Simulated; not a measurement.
# What PBEsol and r²SCAN cost for SO2

The system is a crystal of composition SO2. A relaxation of cell and atoms at the r²SCAN+rVV10 level (3 atoms, 12×12×4 k mesh) needed 45 s, on 2 threads of an Arm Neoverse V2. Every run below took under a minute.

Starting cell: 3 atoms, space group P-6m2, edges of 2.840, 2.840 and 6.682 Å, angles of 90°, 90° and 120°, 15.56 Å³ per atom. Relaxation of cell and atoms, computed with an electronic-structure code. Further output: fields on a grid. Settings: plane waves to 500 eV with PAW; a 12×12×4 k mesh; no spin polarisation. r²SCAN+rVV10 took 45 s on 2 threads of an Arm Neoverse V2. Result: relaxed volume 12.57 Å³/atom, gap 1.29 eV.

Starting cell: 3 atoms, space group P-6m2, edges of 2.229, 2.229 and 12.135 Å, angles of 90°, 90° and 120°, 17.40 Å³ per atom. Relaxation of cell and atoms, computed with an electronic-structure code. Further output: fields on a grid. Settings: plane waves to 420 eV with PAW; a 9×9×2 k mesh; no spin polarisation. PBEsol took 49 s on 2 threads of an Intel Xeon Platinum 8259CL (Cascade Lake). Result: relaxed volume 15.56 Å³/atom, gap 1.35 eV.

The r²SCAN+rVV10 run was launched with `dft run input.yaml --threads 2 --pin off --max-ram 2211MiB --backend cpu --events-out ev --progress --plain --runs-dir out`.

Times are wall-clock times, each measured once on a host shared with other jobs, which makes it rough. The times of the program are those of a development build of December 2026. Gaps are read on the k mesh, which can miss the band edges. Results belong to these settings; their convergence is not shown here.
